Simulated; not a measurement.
# What PBE and PBE0 cost for C6H18AlP

C6H18AlP has 26 atoms, and is taken here with a charge of −1 and with spin multiplicity 2. A run at the PBE0-D4/def2-TZVP level (368 basis functions) took 2.3 min, on 4 threads of an Intel Xeon Platinum 8259CL (Cascade Lake).

Neighbour distances include: Al–P 2.59 Å, Al–C 1.99 Å, C–C 1.53 Å, P–H 1.42 Å. Single points, computed with an electronic-structure code. Settings: def2-TZVP (368 functions); unrestricted; no search from other starts. Hardware for each run: 4 threads of an Intel Xeon Platinum 8259CL (Cascade Lake).

| Method | Energy (hartree) | Wall time | Notes |
| --- | --- | --- | --- |
| PBE-D4 | −822.68448 | 32 s | started from an earlier run |
| BHLYP-D4 | −823.16424 | 2.2 min | started from an earlier run |
| PBE0-D4 | −822.78245 | 2.3 min |  |

No ratio to PBE-D4 is drawn for BHLYP-D4 or PBE0-D4, because of different settings or a start from an earlier run. The highest filled level lies above zero in at least one run, where the extra charge is then held only by the finite basis.

The PBE0-D4 run was launched with `dft run in.yaml --threads 4 --pin off --events-out ev --progress --plain --max-ram 6963MiB`.

Each time is the wall time of a single run on a shared host, where other jobs can slow it. The program was a development build of December 2026, and later builds may differ in speed. Results belong to these settings; their convergence is not shown here.
